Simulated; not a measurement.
# C4H9ClMg at 2 levels of theory: results, times and hardware

C4H9ClMg has 15 atoms, and is taken here as neutral and with spin multiplicity 1. A run at the r²SCAN-D4/def2-SVP level (137 basis functions) needed 3.6 s, on 2 threads of an Arm Neoverse V1.

Neighbour distances include: Mg–Cl 2.17 Å, Mg–C 2.59 to 2.64 Å, C–C 1.33 to 1.53 Å, Mg–H 1.57 Å. Single points, run with an electronic-structure code. Each one ran with 2 threads of an Arm Neoverse V1.
- r²SCAN-D4 (def2-SVP, 137 functions; no search from other starts): 3.6 s; energy −817.67202 hartree
- HF (STO-3G, 47 functions): 0.30 s; energy −806.61707 hartree

No cost ratio is given, since the runs differ in settings.

The r²SCAN-D4/def2-SVP run was launched with `dft run input.yaml --threads 2 --pin off --max-ram 4350MiB --events-out events.jsonl --progress --plain --runs-dir runs`.

Times are wall-clock times, each measured once on a shared host, where other jobs can slow it. The program was a development build of December 2026, and later builds may differ in speed. Unless noted, its times include a search for a lower state from other starts. Results belong to these settings; their convergence is not shown here.
